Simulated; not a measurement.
# Timings for LuGdN2: PBE and r²SCAN

The system is a crystal of composition LuGdN2. A run at the r²SCAN level (4 atoms, 14×14×10 k mesh) needed 41 s, on 4 threads of an Intel Xeon 6975P-C (Granite Rapids). Every run below took under a minute.

Cell: 4 atoms, space group P4/mmm, edges of 3.450, 3.450 and 4.878 Å, angles of 90°, 14.51 Å³ per atom. Single points with forces, stress and populations, computed with an electronic-structure code. Settings: spin-polarised. Hardware for each run: 4 threads of an Intel Xeon 6975P-C (Granite Rapids).

| Method | Basis | k mesh | Gap (eV) | Pressure (GPa) | Net moment (μB) | Wall time | Notes |
| --- | --- | --- | --- | --- | --- | --- | --- |
| PBE | PAW, 420 eV | 6×6×4 | none | 0.0 | 6.99 | 2.9 s |  |
| r²SCAN | PAW, 500 eV | 14×14×10 | none | −1.6 | 7.00 | 41 s | also bands on a path, DOS, Bader charges and fields on a grid |

No ratio is drawn from the two times, since the runs differ in settings.

The r²SCAN run was launched with `dft run input.yaml --threads 4 --pin off --max-ram 8192MiB --backend cpu --events-out ev --progress --plain --runs-dir out`.

Times are wall-clock times, each measured once on a shared host, where other jobs can slow it. The times of the program are those of a development build of December 2026. With spin, its times can include a search for a lower state. Some runs may not have reached the lowest state. Results belong to these settings; their convergence is not shown here.
